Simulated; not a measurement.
# C3H2F at 6 levels of theory: results, times and hardware

C3H2F has 6 atoms, and is taken here with a charge of +1 and with spin multiplicity 1. A run at the CCSD(T)/def2-TZVPP level (152 basis functions) needed 20 s, on 2 threads of an Arm Neoverse V1. Every run below took under a minute.

Neighbour distances: C–F 1.26 Å, C–C 1.34 to 1.39 Å, C–H 1.09 to 1.10 Å. Single points, run with an electronic-structure code. Settings: def2-TZVPP (152 functions). Each one ran with 2 threads of an Arm Neoverse V1.

| Method | Energy (hartree) | Correlation energy (hartree) | HOMO–LUMO gap (eV) | Wall time | Notes |
| --- | --- | --- | --- | --- | --- |
| PBE-D4 | −214.69618 | – | – | 1.2 s |  |
| r²SCAN-D4 | −214.82383 | – | – | 2.5 s |  |
| B3LYP-D4 | −214.94593 | – | – | 1.6 s |  |
| PBE0-D4 | −214.69834 | – | 5.50 | 1.5 s |  |
| ωB97M-V | −214.87449 | – | – | 4.9 s |  |
| CCSD(T) | −214.53295 | −0.70132 | – | 20 s | 4 frozen orbitals |

On like hardware and at like settings, r²SCAN-D4 took about 2.0 times as long as PBE-D4, ωB97M-V about 3.9 times and CCSD(T) about 16 times.

The CCSD(T) run was launched with `dft run in.yaml --threads 2 --pin off --events-out ev --progress --plain --max-ram 4352MiB`.

Each time is the wall time of a single run on a host shared with other jobs, which makes it rough. The program was a development build of December 2026, and later builds may differ in speed. Unless noted, its times include a search for a lower state from other starts. The results hold for the settings shown, and need not be converged.
